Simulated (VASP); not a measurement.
Timings for Be3CdO4: PBE and r²SCAN

The system is a crystal of composition Be3CdO4. A run at the r²SCAN level (16 atoms, 4×6×6 k mesh) took 21 min in VASP, with 1 MPI rank on an AMD EPYC (Zen 5).

Cell: 16 atoms, space group Pmn2_1, edges of 5.964, 5.087 and 4.721 Å, angles of 90°, 8.95 Å³ per atom. Single points with forces and stress, run with VASP 6.6.1. Settings: a 4×6×6 k mesh; no spin polarisation.

Method  Basis                    Gap (eV)  Pressure (GPa)  Largest force (eV/Å)  Wall time  Hardware                      Notes
PBE     PAW (Be, Cd, O), 600 eV  2.73      0.7             0.091                 5.6 min    1 MPI rank, Intel Xeon        also fields on a grid
r²SCAN  PAW (Be, Cd, O), 660 eV  3.27      −3.7            0.086                 21 min     1 MPI rank, AMD EPYC (Zen 5)

No ratio is drawn from the two times, since the runs differ in hardware and settings. The time of r²SCAN includes a first step with PBE, which took 6.6 min.

Each step of the r²SCAN run was launched with:
    mpirun -np 1 vasp_std > vasp.out

Each time is the wall time of a single run on a shared host, where other jobs can slow it. Gaps are read on the k mesh, which can miss the band edges. The results hold for the settings shown, and need not be converged.
